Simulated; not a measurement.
# AlBSnSiH2 at 2 levels of theory: results, times and hardware

AlBSnSiH2 (SMILES [AlH2][B]=[Si]=[Sn]) has 6 atoms, and is taken here as neutral and with spin multiplicity 1. A run at the r²SCAN-D4/def2-SVP level (86 basis functions) needed 1.8 s, on 1 thread of an Intel Xeon 6975P-C (Granite Rapids). Every run below took under ten seconds.

Neighbour distances: Sn–Si 2.43 Å, B–Si 1.84 Å, Al–B 2.02 Å, Al–H 1.59 Å. Single points, computed with an electronic-structure code. Hardware for each run: 1 thread of an Intel Xeon 6975P-C (Granite Rapids).

| Method | Basis | Energy (hartree) | HOMO–LUMO gap (eV) | Wall time | Notes |
| --- | --- | --- | --- | --- | --- |
| r²SCAN-D4 | def2-SVP (86 functions) | −771.99983 | 1.78 | 1.8 s | no search from other starts; core potential |
| HF | STO-3G (52 functions) | −6513.24500 | – | 0.89 s |  |

No cost ratio is given, since the runs differ in settings.

The r²SCAN-D4/def2-SVP run was launched with `dft run input.yaml --threads 1 --pin off --max-ram 2610MiB --events-out events.jsonl --progress --plain --runs-dir runs`.

Times are wall-clock times, each measured once on a shared host, where other jobs can slow it. The times of the program are those of a development build of December 2026. Unless noted, its times include a search for a lower state from other starts. Results belong to these settings; their convergence is not shown here.
